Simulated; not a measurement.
# MgSi47O95 at 2 levels of theory: results, times and hardware

The system is a supercell of composition MgSi47O95 with a charge of +1 per cell. A run at the r²SCAN level (143 atoms, 1×1×1 k mesh) needed 56 s, on 8 threads of an Intel Xeon 6975P-C (Granite Rapids). Every run below took under a minute.

Cell: 143 atoms, edges of 11.362, 14.372 and 14.189 Å, angles of 90°, 90° and 108.4°, 15.37 Å³ per atom. Single points with forces, run with an electronic-structure code. Settings: a 1×1×1 k mesh; spin-polarised; total moment held. Each run used 8 threads of an Intel Xeon 6975P-C (Granite Rapids).

| Method | Basis | Gap (eV) | Largest force (eV/Å) | Net moment (μB) | Wall time | Notes |
| --- | --- | --- | --- | --- | --- | --- |
| PBE | PAW (an earlier set), 420 eV | 0.24 | 0.023 | 1.00 | 12 s | started from an earlier run |
| r²SCAN | PAW (an earlier set), 500 eV | 0.30 | 0.546 | 1.00 | 56 s |  |

No ratio is drawn from the two times, since the runs differ in settings.

The r²SCAN run was launched with `dft run input.yaml --threads 8 --pin off --max-ram 19783MiB --backend cpu --events-out ev --progress --plain --runs-dir out`.

Each time is the wall time of a single run on a host shared with other jobs, which makes it rough. The program was a development build of December 2026, and later builds may differ in speed. With spin, its times can include a search for a lower state. Gaps lie between the cell's highest filled and lowest empty level on the k mesh. The results hold for the settings shown, and need not be converged.
